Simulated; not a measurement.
Timings for C16H8ClN8Rh: PBE, PBE0 and more

C16H8ClN8Rh has 34 atoms, and is taken here with a charge of +1 and with spin multiplicity 2. A run at the PBE0-D4/def2-TZVP level (869 basis functions) needed 21 s, on one NVIDIA H100 GPU and 2 threads of an AMD EPYC 7R13 (Zen 3).

Neighbour distances include: Rh–Cl 2.27 Å, Rh–N 1.98 Å, C–N 1.33 to 1.38 Å, C–C 1.37 to 1.46 Å. Single points, computed with an electronic-structure code. Settings: def2-TZVP (869 functions); unrestricted; no search from other starts; density fitting; core potential. Hardware for each run: one NVIDIA H100 GPU and 2 threads of an AMD EPYC 7R13 (Zen 3).

Method      Energy (hartree)  Wall time  Notes
PBE-D4      −1622.24098       44 s       started from an earlier run
B97M-V      −1623.42052       29 s       started from an earlier run
r²SCAN-D4   −1623.03666       47 s       started from an earlier run
BHLYP-D4    −1622.83289       27 s       started from an earlier run
PBE0-D4     −1622.22421       21 s
r²SCANh-D4  −1622.93868       28 s       started from an earlier run

No ratio to PBE-D4 is drawn for the higher levels, because of different settings or a start from an earlier run.

The PBE0-D4 run was launched with:
    dft run in.yaml --threads 2 --pin off --events-out ev --progress --plain --max-ram 32768MiB --backend cuda --devices 0, --max-vram 18GiB

Each time is the wall time of a single run on a shared host, where other jobs can slow it. Other jobs may have used the GPU too. The times of the program are those of a development build of December 2026. The results hold for the settings shown, and need not be converged.
